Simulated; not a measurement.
# The cost of calculations on Sn24Se24F

The system is a supercell of composition Sn24Se24F with a charge of −1 per cell. A run at the HSE06 level (49 atoms, 1×1×1 shifted k mesh) finished in 31 s, on one NVIDIA H100 GPU and 2 threads of an AMD EPYC 7R13 (Zen 3).

Cell: 49 atoms, edges of 11.812, 12.624 and 9.117 Å, angles of 90°, 27.74 Å³ per atom. Single points with forces, run with an electronic-structure code. Settings: no spin polarisation. Each run used one NVIDIA H100 GPU and 2 threads of an AMD EPYC 7R13 (Zen 3).

| Method | Basis | k mesh | Gap (eV) | Largest force (eV/Å) | Wall time |
| --- | --- | --- | --- | --- | --- |
| PBE | PAW (an earlier set), 420 eV | 2×2×2 shifted | 1.32 | 0.113 | 3.7 s |
| r²SCAN | PAW (an earlier set), 500 eV | 1×1×1 shifted | 1.70 | 0.428 | 2.9 s |
| HSE06 | PAW (an earlier set), 420 eV | 1×1×1 shifted | 1.96 | 0.396 | 31 s |

No ratio to PBE is drawn for r²SCAN or HSE06, since the runs differ in settings.

Times are wall-clock times, each measured once on a host shared with other jobs, which makes it rough. Other jobs may have used the GPU too. The program was a development build of December 2026, and later builds may differ in speed. Gaps lie between the cell's highest filled and lowest empty level on the k mesh. Results belong to these settings; their convergence is not shown here.
